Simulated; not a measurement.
# How long does r²SCAN take for C2H7CaSn?

C2H7CaSn has 11 atoms, and is taken here with a charge of +1 and with spin multiplicity 1. A run at the r²SCAN-D4/def2-SVP level (113 basis functions) needed 3.3 s, on 2 threads of an Arm Neoverse V1.

Neighbour distances include: Ca–Sn 3.00 Å, Sn–C 2.26 Å, C–C 1.54 Å, Ca–H 1.85 to 1.86 Å. Single points, run with an electronic-structure code. Each run used 2 threads of an Arm Neoverse V1.
- r²SCAN-D4 (def2-SVP, 113 functions; no search from other starts; core potential): 3.3 s; energy −971.88928 hartree
- HF (STO-3G, 57 functions): 0.56 s; energy −6711.88152 hartree

No cost ratio is given, since the runs differ in settings.

The r²SCAN-D4/def2-SVP run was launched with `dft run input.yaml --threads 2 --pin off --max-ram 4350MiB --events-out events.jsonl --progress --plain --runs-dir runs`.

Each time is the wall time of a single run on a shared host, where other jobs can slow it. The program was a development build of December 2026, and later builds may differ in speed. Unless noted, its times include a search for a lower state from other starts. The results hold for the settings shown, and need not be converged.
